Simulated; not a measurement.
# What PBEsol and HSE06 cost for In31P32

The system is a supercell of composition In31P32 with a charge of −2 per cell. A run at the HSE06 level (63 atoms, 1×1×1 shifted k mesh) took 3.2 min, on one NVIDIA H100 GPU and 4 threads of an AMD EPYC 7R13 (Zen 3).

Cell: 63 atoms, edges of 11.756 Å, angles of 90°, 25.79 Å³ per atom. Single point with forces, populations and analysis of states, run with an electronic-structure code. Settings: plane waves to 420 eV with PAW; a 1×1×1 shifted k mesh; spin-polarised; symmetry off. HSE06 took 3.2 min on one NVIDIA H100 GPU and 4 threads of an AMD EPYC 7R13 (Zen 3). Result: largest force 0.303 eV/Å.

At one k point in this cell, the results of HSE06 may be off.

Starting cell: 63 atoms, edges of 11.756 Å, angles of 90°, 25.79 Å³ per atom. Its atoms' positions may differ from those above. Relaxation of the atoms, computed with an electronic-structure code. Further output: populations. Settings: plane waves to 420 eV with PAW; a 1×1×1 shifted k mesh; spin-polarised; symmetry off. PBEsol took 27 s on one NVIDIA H100 GPU and 4 threads of an AMD EPYC 7R13 (Zen 3). Result: gap 0.01 eV, net moment 1.00 μB.

The HSE06 run was launched with `dft run in.yaml --threads 4 --pin off --max-ram 42750MiB --runs-dir r --events-out ev --progress --plain --backend cuda --devices 0, --max-vram 37GiB`.

Each time is the wall time of a single run on a host shared with other jobs, which makes it rough. Other jobs may have used the GPU too. The program was a development build of December 2026, and later builds may differ in speed. With spin, its times can include a search for a lower state. Gaps lie between the cell's highest filled and lowest empty level on the k mesh. Results belong to these settings; their convergence is not shown here.
